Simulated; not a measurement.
# The cost of calculations on C4H12N2

C4H12N2 (SMILES CNC(C)NC) has 18 atoms, and is taken here as neutral and with spin multiplicity 1. A run at the r²SCAN-D4/def2-SVP level (144 basis functions) took 7.8 s, on 2 threads of an AMD EPYC (Zen 3). Every run below took under ten seconds.

Neighbour distances: C–N 1.45 to 1.46 Å, C–C 1.53 Å, N–H 1.02 Å, C–H 1.09 to 1.10 Å. Single points, computed with an electronic-structure code. Hardware for each run: 2 threads of an AMD EPYC (Zen 3).

| Method | Basis | Energy (hartree) | Wall time | Notes |
| --- | --- | --- | --- | --- |
| r²SCAN-D4 | def2-SVP (144 functions) | −268.76993 | 7.8 s | no search from other starts |
| HF | STO-3G (42 functions) | −264.08281 | 1.6 s |  |

No cost ratio is given, since the runs differ in settings.

The r²SCAN-D4/def2-SVP run was launched with `dft run input.yaml --threads 2 --pin off --max-ram 4350MiB --events-out events.jsonl --progress --plain --runs-dir runs`.

Each time is the wall time of a single run on a host shared with other jobs, which makes it rough. The times of the program are those of a development build of December 2026. Unless noted, its times include a search for a lower state from other starts. The results hold for the settings shown, and need not be converged.
